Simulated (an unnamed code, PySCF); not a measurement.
The cost of calculations on C4H9B

C4H9B (SMILES BC(C)=CC) has 14 atoms, and is taken here as neutral and with spin multiplicity 1. A run at the CCSD(T)/def2-TZVPP level (281 basis functions) finished in 3.9 min in the unnamed code, on 4 threads of an Arm Neoverse V1.

Neighbour distances: C–C 1.35 to 1.50 Å, B–C 1.53 Å, C–H 1.09 to 1.10 Å, B–H 1.20 Å. Single points, computed with the unnamed code. Each one ran with 4 threads of an Arm Neoverse V1.

Method     Basis                       Energy (hartree)  Correlation energy (hartree)  HOMO–LUMO gap (eV)  Dipole (D)  Wall time  Notes
PBE-D4     def2-TZVPP (281 functions)  −182.45677        –                             3.84                2.21        3.3 s      also forces
r²SCAN-D4  def2-TZVPP (281 functions)  −182.60171        –                             4.23                2.15        6.5 s      also forces
PBE0-D4    def2-TZVPP (281 functions)  −182.49116        –                             5.79                –           3.3 s
ωB97M-V    def2-TZVPP (281 functions)  −182.61294        –                             9.94                1.96        14 s       also forces
ωB97X-V    def2-TZVPP (281 functions)  −182.66925        –                             10.18               –           9.0 s
B2PLYP     def2-TZVPP (281 functions)  −182.54084        –                             –                   –           7.5 s      5 frozen orbitals
MP2        def2-QZVPP (555 functions)  −182.26560        −0.82694                      –                   –           40 s       5 frozen orbitals
CCSD(T)    def2-TZVPP (281 functions)  −182.29638        −0.86619                      –                   –           3.9 min    5 frozen orbitals

At the same numerical settings on the same kind of machine, r²SCAN-D4/def2-TZVPP took about 2.0 times as long as PBE-D4/def2-TZVPP, and ωB97M-V/def2-TZVPP about 4.2 times. No ratio to PBE-D4/def2-TZVPP is drawn for the other higher levels, since the runs differ in settings.

Another geometry was used too. Neighbour distances: C–C 1.36 to 1.51 Å, B–C 1.54 Å, C–H 1.10 Å, B–H 1.21 Å. NMR calculations, computed with PySCF 2.14.0 (with in-house routines). Settings: pcSseg-1 (130 functions); density fitting. Each run used 1 thread of an Arm Neoverse V2.

Method  Mean C shielding (ppm)  Mean H shielding (ppm)  HOMO–LUMO gap (eV)
PBE     86.7                    27.36                   3.60
B3LYP   85.9                    27.64                   5.16

The CCSD(T)/def2-TZVPP run was launched with:
    dft run in.yaml --threads 4 --pin off --events-out ev --progress --plain --max-ram 10444MiB

Each time is the wall time of a single run on a shared host, where other jobs can slow it. The times of the unnamed code are those of a development build of December 2026. Unless noted, its times include a search for a lower state from other starts. Results belong to these settings; their convergence is not shown here.
